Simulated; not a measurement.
# What PBE and CCSD(T) cost for HTeO2

HTeO2 (SMILES [O][Te]O) has 4 atoms, and is taken here as neutral and with spin multiplicity 2. A run at the CCSD(T)/def2-TZVPP level (126 basis functions) finished in 1.7 min, on 2 threads of an Arm Neoverse V1.

Neighbour distances: Te–O 1.80 to 1.94 Å, O–H 0.97 Å. Single points, run with an electronic-structure code. Settings: def2-TZVPP (126 functions); unrestricted; core potential. Hardware for each run: 2 threads of an Arm Neoverse V1.

| Method | Energy (hartree) | Correlation energy (hartree) | Wall time | Notes |
| --- | --- | --- | --- | --- |
| PBE-D4 | −418.95864 | – | 2.1 s |  |
| r²SCAN-D4 | −419.14205 | – | 5.5 s |  |
| B3LYP-D4 | −419.19711 | – | 2.9 s |  |
| PBE0-D4 | −418.95497 | – | 3.0 s |  |
| ωB97M-V | −419.03029 | – | 11 s |  |
| CCSD(T) | −418.26614 | −0.94565 | 1.7 min | 6 frozen orbitals |

No ratio to PBE-D4 is drawn for the higher levels, because of different settings or searches for a lower state.

The CCSD(T) run was launched with `dft run in.yaml --threads 2 --pin off --events-out ev --progress --plain --max-ram 4352MiB`.

Each time is the wall time of a single run on a host shared with other jobs, which makes it rough. The times of the program are those of a development build of December 2026. Unless noted, its times include a search for a lower state from other starts. The results hold for the settings shown, and need not be converged.
